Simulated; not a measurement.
# How long does r²SCAN take for CH2GeOSn?

CH2GeOSn (SMILES [O]1[CH]2[SnH]=[Ge]12) has 6 atoms, and is taken here as neutral and with spin multiplicity 1. A run at the r²SCAN-D4/def2-SVP level (96 basis functions) took 3.9 s, on 1 thread of an Arm Neoverse V1. Every run below took under ten seconds.

Neighbour distances include: Sn–Ge 2.90 Å, Sn–C 2.14 Å, Ge–O 1.76 Å, Ge–C 2.14 Å. Single points, run with an electronic-structure code. Hardware for each run: 1 thread of an Arm Neoverse V1.

| Method | Basis | Energy (hartree) | Wall time | Notes |
| --- | --- | --- | --- | --- |
| r²SCAN-D4 | def2-SVP (96 functions) | −2405.43725 | 3.9 s | no search from other starts; core potential |
| HF | STO-3G (57 functions) | −8127.35716 | 1.2 s |  |

No ratio is drawn from the two times, since the runs differ in settings.

The r²SCAN-D4/def2-SVP run was launched with `dft run input.yaml --threads 1 --pin off --max-ram 2610MiB --events-out events.jsonl --progress --plain --runs-dir runs`.

Times are wall-clock times, each measured once on a host shared with other jobs, which makes it rough. The times of the program are those of a development build of December 2026. Unless noted, its times include a search for a lower state from other starts. Results belong to these settings; their convergence is not shown here.
